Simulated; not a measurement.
# Timings for CH4SSi: PBE, CCSD(T) and more

CH4SSi has 7 atoms, and is taken here as neutral and with spin multiplicity 1. A run at the CCSD(T)/def2-TZVPP level (171 basis functions) took 27 s, on 2 threads of an Arm Neoverse V1. Every run below took under a minute.

Neighbour distances: C–S 1.68 Å, Si–C 1.88 Å, Si–H 1.49 Å, C–H 1.09 to 1.19 Å. Single points, computed with an electronic-structure code. Settings: def2-TZVPP (171 functions). Each run used 2 threads of an Arm Neoverse V1.

| Method | Energy (hartree) | Correlation energy (hartree) | HOMO–LUMO gap (eV) | Wall time | Notes |
| --- | --- | --- | --- | --- | --- |
| PBE-D4 | −727.76662 | – | – | 2.2 s |  |
| r²SCAN-D4 | −728.05414 | – | – | 4.5 s |  |
| B3LYP-D4 | −728.18102 | – | – | 2.5 s |  |
| PBE0-D4 | −727.82005 | – | 2.79 | 2.5 s |  |
| ωB97M-V | −728.04918 | – | – | 8.5 s |  |
| CCSD(T) | −727.11756 | −0.55539 | – | 27 s | 11 frozen orbitals |

At the same numerical settings on the same kind of machine, r²SCAN-D4 took about 2.0 times as long as PBE-D4, ωB97M-V about 3.9 times and CCSD(T) about 12 times.

The CCSD(T) run was launched with `dft run in.yaml --threads 2 --pin off --events-out ev --progress --plain --max-ram 4352MiB`.

Each time is the wall time of a single run on a host shared with other jobs, which makes it rough. The program was a development build of December 2026, and later builds may differ in speed. Unless noted, its times include a search for a lower state from other starts. Results belong to these settings; their convergence is not shown here.
